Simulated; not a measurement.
# How long does CCSD(T) take for CClFSi?

CClFSi (SMILES [C]#[Si-](F)Cl) has 4 atoms, and is taken here with a charge of −1 and with spin multiplicity 2. A run at the CCSD(T)/def2-SVPD level (94 basis functions) needed 15 s, on 2 threads of an Intel Xeon 6975P-C (Granite Rapids). Every run below took under a minute.

Neighbour distances: Si–Cl 2.23 Å, Si–F 1.71 Å, Si–C 1.76 Å. Single points, run with an electronic-structure code. Settings: unrestricted. Each one ran with 2 threads of an Intel Xeon 6975P-C (Granite Rapids).

| Method | Basis | Energy (hartree) | Correlation energy (hartree) | Wall time | Notes |
| --- | --- | --- | --- | --- | --- |
| PBE0 | def2-TZVPD (166 functions) | −887.29073 | – | 6.3 s | also forces |
| MP2 | def2-TZVPPD (176 functions) | −886.46138 | −0.67293 | 27 s | 12 frozen orbitals |
| CCSD(T) | def2-SVPD (94 functions) | −885.97455 | −0.60517 | 15 s | 12 frozen orbitals |

No ratio to PBE0/def2-TZVPD is drawn for MP2/def2-TZVPPD or CCSD(T)/def2-SVPD, since the runs differ in settings. ⟨S²⟩ of the unrestricted determinant reaches 1.31, against 0.75 for a pure spin state. The T1 diagnostic reaches 0.054, so coupled cluster is less dependable here than usual.

Another geometry was used too. Neighbour distances: Si–Cl 2.26 Å, Si–F 1.66 Å, Si–C 1.72 Å. Single point, run with an electronic-structure code. Settings: def2-SVPD (94 functions); unrestricted; no search from other starts. r²SCAN-D4 took 1.6 s on 2 threads of an Intel Xeon 6975P-C (Granite Rapids). Result: energy −887.17881 hartree.

The CCSD(T)/def2-SVPD run was launched with `dft run input.yaml --threads 2 --pin off --max-ram 4350MiB --events-out events.jsonl --progress --plain --runs-dir runs`.

Each time is the wall time of a single run on a shared host, where other jobs can slow it. The program was a development build of December 2026, and later builds may differ in speed. Unless noted, its times include a search for a lower state from other starts. Results belong to these settings; their convergence is not shown here.
